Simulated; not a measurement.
# What PBE0 and CCSD(T) cost for C3H3Si

C3H3Si (SMILES C=C1C=[Si]1) has 7 atoms, and is taken here as neutral and with spin multiplicity 2. A run at the CCSD(T)/def2-SVP level (75 basis functions) took 13 s, on 2 threads of an Intel Xeon at 2.5 GHz (Skylake/Cascade Lake).

Neighbour distances: Si–C 1.82 to 1.87 Å, C–C 1.37 to 1.39 Å, C–H 1.08 to 1.09 Å. Single points, computed with an electronic-structure code. Settings: unrestricted. Each one ran with 2 threads of an Intel Xeon at 2.5 GHz (Skylake/Cascade Lake).

| Method | Basis | Energy (hartree) | Correlation energy (hartree) | Dipole (D) | Wall time | Notes |
| --- | --- | --- | --- | --- | --- | --- |
| PBE0 | def2-TZVPD (181 functions) | −405.26764 | – | 1.27 | 13 s | also forces |
| MP2 | def2-TZVPP (177 functions) | −404.75362 | −0.53611 | – | 13 s | 8 frozen orbitals |
| CCSD(T) | def2-SVP (75 functions) | −404.49011 | −0.50080 | – | 13 s | 8 frozen orbitals |

No ratio to PBE0/def2-TZVPD is drawn for MP2/def2-TZVPP or CCSD(T)/def2-SVP, since the runs differ in settings.

The CCSD(T)/def2-SVP run was launched with `dft run input.yaml --threads 2 --pin off --max-ram 4350MiB --events-out events.jsonl --progress --plain --runs-dir runs`.

Times are wall-clock times, each measured once on a shared host, where other jobs can slow it. The program was a development build of December 2026, and later builds may differ in speed. Unless noted, its times include a search for a lower state from other starts. Results belong to these settings; their convergence is not shown here.
